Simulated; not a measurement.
# CH2FTe at 6 levels of theory: results, times and hardware

CH2FTe (SMILES F[CH-][TeH]) has 5 atoms, and is taken here with a charge of −1 and with spin multiplicity 1. A run at the CCSD(T)/def2-TZVPPD level (170 basis functions) finished in 68 s, on 2 threads of an Arm Neoverse V1. Every run below took under five minutes.

Neighbour distances: C–Te 2.20 Å, C–F 1.44 Å, Te–H 1.67 Å, C–H 1.12 Å. Single points, run with an electronic-structure code. Settings: def2-TZVPPD (170 functions); core potential. Each run used 2 threads of an Arm Neoverse V1.

| Method | Energy (hartree) | Correlation energy (hartree) | HOMO–LUMO gap (eV) | Wall time | Notes |
| --- | --- | --- | --- | --- | --- |
| PBE-D4 | −407.05051 | – | – | 1.8 s |  |
| r²SCAN-D4 | −407.23504 | – | – | 3.9 s |  |
| B3LYP-D4 | −407.29618 | – | – | 2.9 s |  |
| PBE0-D4 | −407.06249 | – | 3.27 | 2.5 s |  |
| ωB97M-V | −407.11905 | – | – | 9.5 s |  |
| CCSD(T) | −406.38126 | −0.92631 | – | 68 s | 6 frozen orbitals |

At the same numerical settings on the same kind of machine, r²SCAN-D4 took about 2.2 times as long as PBE-D4, ωB97M-V about 5.4 times and CCSD(T) about 39 times.

The CCSD(T) run was launched with `dft run in.yaml --threads 2 --pin off --events-out ev --progress --plain --max-ram 4352MiB`.

Times are wall-clock times, each measured once on a shared host, where other jobs can slow it. The times of the program are those of a development build of December 2026. Unless noted, its times include a search for a lower state from other starts. Results belong to these settings; their convergence is not shown here.
